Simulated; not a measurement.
# What PBE and r²SCAN cost for SnBi4Te

The system is a crystal of composition SnBi4Te. A run at the r²SCAN level (12 atoms, 8×8×2 k mesh) needed 3.4 min, on 1 thread of an Intel Xeon Platinum 8259CL (Cascade Lake). Every run below took under five minutes.

Cell: 12 atoms, space group P4/nmm, edges of 4.579, 4.579 and 19.940 Å, angles of 90°, 34.83 Å³ per atom. Single points with forces and stress, computed with an electronic-structure code. Settings: no spin polarisation. Each run used 1 thread of an Intel Xeon Platinum 8259CL (Cascade Lake).
- PBE (plane waves to 420 eV with PAW; 6×6×1 mesh): 35 s; no gap, pressure 0.1 GPa, largest force 0.157 eV/Å
- r²SCAN (plane waves to 500 eV with PAW; 8×8×2 mesh): 3.4 min; no gap, pressure −0.9 GPa, largest force 0.212 eV/Å

No ratio is drawn from the two times, since the runs differ in settings.

The r²SCAN run was launched with `dft run input.yaml --threads 1 --pin off --max-ram 2560MiB --backend cpu --events-out ev --progress --plain --runs-dir out`.

Each time is the wall time of a single run on a shared host, where other jobs can slow it. The times of the program are those of a development build of December 2026. The results hold for the settings shown, and need not be converged.
